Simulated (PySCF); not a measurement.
# What BLYP and TPSSh cost for BiN4H8

BiN4H8 has 13 atoms, and is taken here with a charge of −1 and with spin multiplicity 1. A run at the TPSSh level (122 basis functions) took 11 s in PySCF, on 2 threads of an Arm Neoverse V2, building on an earlier run. Every run below took under a minute.

Neighbour distances: Bi–N 2.25 to 2.43 Å, N–H 1.04 Å. Single points with forces, computed with PySCF 2.14.0. Settings: Bi def2-SVP with ECP60, N def2-SVP, H def2-SVP (122 functions); density fitting; started from an earlier run. Each one ran with 2 threads of an Arm Neoverse V2.

| Method | Energy (hartree) | HOMO–LUMO gap (eV) | Wall time |
| --- | --- | --- | --- |
| BLYP | −438.15042 | 3.60 | 7.1 s |
| TPSS | −438.23607 | 3.84 | 11 s |
| TPSSh | −438.20510 | 4.60 | 11 s |
| ωB97X | −438.23145 | 9.64 | 8.8 s |

No ratio to BLYP is drawn for TPSS, TPSSh or ωB97X, because of a start from an earlier run. The highest filled level lies above zero in at least one run, where the extra charge is then held only by the finite basis.

The TPSSh run was launched with `OMP_NUM_THREADS=2 python run.py`.

Times are wall-clock times, each measured once on a host shared with other jobs, which makes it rough. The results hold for the settings shown, and need not be converged.
